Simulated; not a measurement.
# C3H7NS: results and run times by method

C3H7NS (SMILES CCNC=S) has 12 atoms, and is taken here as neutral and with spin multiplicity 1. A run at the CCSD(T)/def2-TZVPP level (264 basis functions) finished in 3.3 min, on 4 threads of an Arm Neoverse V1.

Neighbour distances include: C–S 1.64 Å, C–N 1.33 to 1.45 Å, C–C 1.52 Å, N–H 1.01 Å. Single points, run with an electronic-structure code. Each run used 4 threads of an Arm Neoverse V1.

| Method | Basis | Energy (hartree) | Correlation energy (hartree) | HOMO–LUMO gap (eV) | Dipole (D) | Wall time | Notes |
| --- | --- | --- | --- | --- | --- | --- | --- |
| PBE-D4 | def2-TZVPP (264 functions) | −571.16484 | – | 3.14 | 4.99 | 2.6 s | also forces |
| r²SCAN-D4 | def2-TZVPP (264 functions) | −571.42468 | – | 3.51 | 5.17 | 5.5 s | also forces |
| B3LYP-D4 | def2-TZVPP (264 functions) | −571.59225 | – | 4.79 | 5.05 | 4.8 s | also forces |
| PBE0-D4 | def2-TZVPP (264 functions) | −571.21313 | – | 5.24 | – | 3.1 s |  |
| ωB97X-V | def2-TZVPP (264 functions) | −571.43851 | – | 9.76 | – | 8.0 s |  |
| B2PLYP | def2-TZVPP (264 functions) | −571.27158 | – | – | – | 8.0 s | 9 frozen orbitals |
| MP2 | def2-QZVPP (508 functions) | −570.70311 | −0.95109 | – | – | 33 s | 9 frozen orbitals |
| CCSD(T) | def2-TZVPP (264 functions) | −570.70950 | −0.97693 | – | – | 3.3 min | 9 frozen orbitals |

On like hardware and at like settings, r²SCAN-D4/def2-TZVPP took about 2.1 times as long as PBE-D4/def2-TZVPP, and B3LYP-D4/def2-TZVPP about 1.8 times. No ratio to PBE-D4/def2-TZVPP is drawn for the other higher levels, since the runs differ in settings.

The CCSD(T)/def2-TZVPP run was launched with `dft run in.yaml --threads 4 --pin off --events-out ev --progress --plain --max-ram 10444MiB`.

Each time is the wall time of a single run on a host shared with other jobs, which makes it rough. The program was a development build of December 2026, and later builds may differ in speed. Unless noted, its times include a search for a lower state from other starts. Results belong to these settings; their convergence is not shown here.
